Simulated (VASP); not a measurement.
# Li8H3F5 at 2 levels of theory: results, times and hardware

The system is a periodic cell of composition Li8H3F5. A run at the HSE06 level (64 atoms, 1×1×1 shifted k mesh) took 14 min in VASP, with 1 MPI rank on an AMD EPYC (Zen 5).

Cell: 64 atoms, space group P1, edges of 8.016 Å, angles of 90°, 8.05 Å³ per atom. Single points with forces and stress, computed with VASP 6.6.1. Settings: a 1×1×1 shifted k mesh; no spin polarisation; symmetry off.

| Method | Basis | Gap (eV) | Pressure (GPa) | Largest force (eV/Å) | Wall time | Hardware | Notes |
| --- | --- | --- | --- | --- | --- | --- | --- |
| PBEsol | PAW (F, H, Li_sv), 880 eV | 5.74 | 0.1 | 0.056 | 5.3 min | 1 MPI rank, AMD EPYC (Zen 5) |  |
| HSE06 | PAW (F, H, Li_sv), 650 eV | 7.30 | −0.6 | 0.026 | 14 min | 1 MPI rank, AMD EPYC (Zen 5) | PRECFOCK = Fast |
| HSE06 | PAW (F, H, Li_sv), 520 eV | 7.25 | – | 0.029 | 27 min | 1 × NVIDIA H100 + 1 MPI rank, AMD EPYC 7R13 (Zen 3) | PRECFOCK = Fast |

No ratio to PBEsol is drawn for HSE06 (CPU) or HSE06 (GPU), since the runs differ in hardware or settings. The times of HSE06 (CPU) and HSE06 (GPU) include a first step with PBE, which took 3.4 min and 1.9 min.

Each step of the HSE06 (CPU) run was launched with `mpirun -np 1 vasp_std > vasp.out`.

Each time is the wall time of a single run on a shared host, where other jobs can slow it. Other jobs may have used the GPU too. Gaps are read on the k mesh, which can miss the band edges. The 1×1×1 mesh is coarse, and a denser one would cost more. The results hold for the settings shown, and need not be converged.
